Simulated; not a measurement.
# How long does CCSD(T) take for CH5AlSi?

CH5AlSi (SMILES C[SiH+][AlH]) has 8 atoms, and is taken here with a charge of +1 and with spin multiplicity 2. A run at the CCSD(T)/def2-SVP level (75 basis functions) took 6.0 s, on 1 thread of an Intel Xeon Platinum 8259CL (Cascade Lake). Every run below took under a minute.

Neighbour distances include: Al–Si 2.38 Å, Si–C 1.87 Å, Si–H 1.49 Å, Al–H 1.57 Å. Single points, run with an electronic-structure code. Settings: unrestricted. Each one ran with 1 thread of an Intel Xeon Platinum 8259CL (Cascade Lake).

| Method | Basis | Energy (hartree) | Correlation energy (hartree) | Wall time | Notes |
| --- | --- | --- | --- | --- | --- |
| PBE0 | def2-TZVPD (168 functions) | −572.45606 | – | 11 s | also forces |
| MP2 | def2-TZVPP (185 functions) | −571.70401 | −0.33052 | 11 s | 11 frozen orbitals |
| CCSD(T) | def2-SVP (75 functions) | −571.46622 | −0.32469 | 6.0 s | 11 frozen orbitals |

No ratio to PBE0/def2-TZVPD is drawn for MP2/def2-TZVPP or CCSD(T)/def2-SVP, since the runs differ in settings.

Another geometry was used too. Neighbour distances include: Al–Si 2.44 Å, Si–C 1.91 Å, Si–H 1.51 Å, Al–H 1.58 Å. Single point, run with an electronic-structure code. Settings: def2-SVP (75 functions); unrestricted; no search from other starts. r²SCAN-D4 took 4.2 s on 1 thread of an Intel Xeon Platinum 8259CL (Cascade Lake). Result: energy −572.42293 hartree.

The CCSD(T)/def2-SVP run was launched with `dft run input.yaml --threads 1 --pin off --max-ram 2610MiB --events-out events.jsonl --progress --plain --runs-dir runs`.

Times are wall-clock times, each measured once on a shared host, where other jobs can slow it. The program was a development build of December 2026, and later builds may differ in speed. Unless noted, its times include a search for a lower state from other starts. The results hold for the settings shown, and need not be converged.
